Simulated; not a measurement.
# How long does HSE06 take for Ga20As20Cl2?

The system is a slab of composition Ga20As20Cl2. A run at the HSE06-D3(BJ) level (42 atoms, 3×2×1 k mesh) needed 60 s, on one NVIDIA H100 GPU and 2 threads of an AMD EPYC 7R13 (Zen 3).

Cell: 42 atoms, edges of 7.995, 11.306 and 23.495 Å, angles of 90°. Single points, computed with an electronic-structure code. Settings: a 3×2×1 k mesh; no spin polarisation. Each one ran with one NVIDIA H100 GPU and 2 threads of an AMD EPYC 7R13 (Zen 3).

| Method | Basis | Gap (eV) | Largest force (eV/Å) | Wall time | Notes |
| --- | --- | --- | --- | --- | --- |
| LDA | PAW, 420 eV | 0.21 | 1.596 | 4.9 s | also forces |
| PBE | PAW, 420 eV | 0.31 | 1.578 | 4.6 s | also forces |
| r²SCAN | PAW, 500 eV | 0.54 | 1.608 | 7.7 s | also forces |
| HSE06-D3(BJ) | PAW, 420 eV | 0.91 | – | 60 s |  |

No ratio to PBE is drawn for r²SCAN or HSE06-D3(BJ), since the runs differ in settings. The gap is 0.60 eV wider with HSE06-D3(BJ) than with PBE. The forces show that the atoms are well away from equilibrium.

Each time is the wall time of a single run on a shared host, where other jobs can slow it. Other jobs may have used the GPU too. The program was a development build of December 2026, and later builds may differ in speed. Gaps lie between the cell's highest filled and lowest empty level on the k mesh. Results belong to these settings; their convergence is not shown here.
